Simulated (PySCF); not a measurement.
# C4H8AlNO: results and run times by method

C4H8AlNO (SMILES [NH3+][AlH2-][c]1ccco1) has 15 atoms, and is taken here as neutral and with spin multiplicity 1. An NMR calculation at the PBE0/pcSseg-1 level (166 basis functions) took 21 s in PySCF, on 1 thread of an Arm Neoverse V1. Every run below took under five minutes.

Neighbour distances include: Al–N 2.05 Å, Al–C 2.00 Å, C–O 1.34 to 1.38 Å, C–C 1.36 to 1.41 Å. NMR calculations with field gradients, computed with PySCF 2.14.0 (with in-house routines). Settings: density fitting. Hardware for each run: 1 thread of an Arm Neoverse V1.

| Method | Basis | Mean C shielding (ppm) | Mean H shielding (ppm) | HOMO–LUMO gap (eV) | Wall time | Notes |
| --- | --- | --- | --- | --- | --- | --- |
| BLYP | aug-cc-pVDZ (237 functions) | 59.3 | 27.12 | 3.44 | 85 s | also a triplet excitation |
| PBE0 | pcSseg-1 (166 functions) | 44.5 | 26.97 | 6.07 | 21 s |  |

No cost ratio is given, since the runs differ in settings.

Times are wall-clock times, each measured once on a host shared with other jobs, which makes it rough. Results belong to these settings; their convergence is not shown here.
